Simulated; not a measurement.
# C4H10F3NSi: results and run times by method

C4H10F3NSi has 19 atoms, and is taken here with a charge of +1 and with spin multiplicity 2. A run at the CCSD(T)/def2-TZVPP level (430 basis functions) needed 6.0 min, on one NVIDIA H100 GPU and 5 threads of an AMD EPYC 7R13 (Zen 3). Every run below took under ten minutes.

Neighbour distances include: Si–F 1.58 Å, Si–N 1.67 Å, C–N 1.47 Å, C–C 1.52 to 1.53 Å. Single points, computed with an electronic-structure code. Settings: unrestricted. Each one ran with one NVIDIA H100 GPU and 5 threads of an AMD EPYC 7R13 (Zen 3).

| Method | Basis | Energy (hartree) | Correlation energy (hartree) | Wall time | Notes |
| --- | --- | --- | --- | --- | --- |
| PBE-D4 | def2-TZVPP (430 functions) | −801.64877 | – | 15 s |  |
| r²SCAN-D4 | def2-TZVPP (430 functions) | −802.09439 | – | 23 s |  |
| B3LYP-D4 | def2-TZVPP (430 functions) | −802.40554 | – | 16 s |  |
| PBE0-D4 | def2-TZVPP (430 functions) | −801.70266 | – | 16 s |  |
| ωB97M-V | def2-TZVPP (430 functions) | −802.15949 | – | 23 s |  |
| B2PLYP | def2-TZVPP (430 functions) | −801.88676 | – | 11 s | 13 frozen orbitals |
| MP2 | def2-QZVPP (826 functions) | −801.06379 | −1.85876 | 20 s | 13 frozen orbitals |
| CCSD(T) | def2-TZVPP (430 functions) | −801.01348 | −1.84318 | 6.0 min | 13 frozen orbitals |

No ratio to PBE-D4/def2-TZVPP is drawn for the higher levels, because of different settings or searches for a lower state.

The CCSD(T)/def2-TZVPP run was launched with `dft run in.yaml --threads 5 --pin off --events-out ev --progress --plain --max-ram 66560MiB --backend cuda --devices 0, --max-vram 37GiB`.

Each time is the wall time of a single run on a host shared with other jobs, which makes it rough. Other jobs may have used the GPU too. The times of the program are those of a development build of December 2026. Unless noted, its times include a search for a lower state from other starts. The results hold for the settings shown, and need not be converged.
